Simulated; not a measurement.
# The cost of calculations on CH3InO

CH3InO (SMILES C[O][In]) has 6 atoms, and is taken here as neutral and with spin multiplicity 3, which need not be its ground state. A run at the PBE0/def2-TZVPD level (160 basis functions) finished in 2.8 min, on 2 threads of an Arm Neoverse V1.

Neighbour distances: In–O 1.99 Å, C–O 1.39 Å, C–H 1.10 Å. Single point, run with an electronic-structure code. Settings: def2-TZVPD (160 functions); unrestricted; core potential. PBE0 took 2.8 min on 2 threads of an Arm Neoverse V1. Result: energy −305.06550 hartree.

Another geometry was used too. Neighbour distances: In–O 1.94 Å, C–O 1.40 Å, C–H 1.10 Å. Single point, computed with an electronic-structure code. Settings: def2-SVP (69 functions); unrestricted; no search from other starts; core potential. r²SCAN-D4 took 17 s on 2 threads of an Arm Neoverse V1. Result: energy −305.05851 hartree.

The PBE0/def2-TZVPD run was launched with `dft run input.yaml --threads 2 --pin off --max-ram 4350MiB --events-out events.jsonl --progress --plain --runs-dir runs`.

Times are wall-clock times, each measured once on a shared host, where other jobs can slow it. The times of the program are those of a development build of December 2026. Unless noted, its times include a search for a lower state from other starts. The results hold for the settings shown, and need not be converged.
